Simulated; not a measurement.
How long does r²SCAN take for C5H9BO?

C5H9BO (SMILES BC1CC(C=C)O1) has 16 atoms, and is taken here as neutral and with spin multiplicity 1. A run at the r²SCAN-D4/def2-SVP level (143 basis functions) needed 6.3 s, on 2 threads of an Intel Xeon at 2.5 GHz (Skylake/Cascade Lake). Every run below took under ten seconds.

Neighbour distances include: C–O 1.43 to 1.45 Å, C–C 1.32 to 1.55 Å, B–C 1.57 Å, C–H 1.08 to 1.10 Å. Single points, run with an electronic-structure code. Hardware for each run: 2 threads of an Intel Xeon at 2.5 GHz (Skylake/Cascade Lake).

Method     Basis                     Energy (hartree)  HOMO–LUMO gap (eV)  Wall time  Notes
r²SCAN-D4  def2-SVP (143 functions)  −295.52379        3.58                6.3 s      no search from other starts
HF         STO-3G (44 functions)     −290.40955        –                   0.96 s

No cost ratio is given, since the runs differ in settings.

The r²SCAN-D4/def2-SVP run was launched with:
    dft run input.yaml --threads 2 --pin off --max-ram 5220MiB --events-out events.jsonl --progress --plain --runs-dir runs

Each time is the wall time of a single run on a host shared with other jobs, which makes it rough. The times of the program are those of a development build of December 2026. Unless noted, its times include a search for a lower state from other starts. Results belong to these settings; their convergence is not shown here.
